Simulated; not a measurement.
# SnNH2Cl2F: results and run times by method

SnNH2Cl2F (SMILES [NH2][Sn]([F])([Cl])[Cl]) has 7 atoms, and is taken here as neutral and with spin multiplicity 3, which need not be its ground state. A run at the revPBE0/def2-SVP level (100 basis functions) needed 6.5 s, on 4 threads of an Arm Neoverse V1.

Neighbour distances: Sn–Cl 2.29 Å, Sn–F 1.90 Å, Sn–N 1.99 Å, N–H 1.01 Å. Single point, computed with an electronic-structure code. Settings: def2-TZVPD (243 functions); unrestricted; scalar-relativistic; core potential. revPBE took 49 s on 4 threads of an Arm Neoverse V1. Result: energy −1293.02453 hartree.

Another geometry was used too. Neighbour distances: Sn–Cl 2.36 to 2.53 Å, Sn–F 1.83 Å, Sn–N 2.01 Å, N–H 1.04 to 1.06 Å. The geometry need not be a minimum. Single point with forces, computed with an electronic-structure code. Settings: def2-SVP (100 functions); unrestricted; core potential. revPBE0 took 6.5 s on 4 threads of an Arm Neoverse V1. Result: energy −1289.85466 hartree, dipole 5.84 D.

The revPBE0/def2-SVP run was launched with `dft run in.yaml --threads 4 --pin off --events-out ev --progress --plain --max-ram 10444MiB`.

Each time is the wall time of a single run on a host shared with other jobs, which makes it rough. The times of the program are those of a development build of December 2026. Unless noted, its times include a search for a lower state from other starts. Results belong to these settings; their convergence is not shown here.
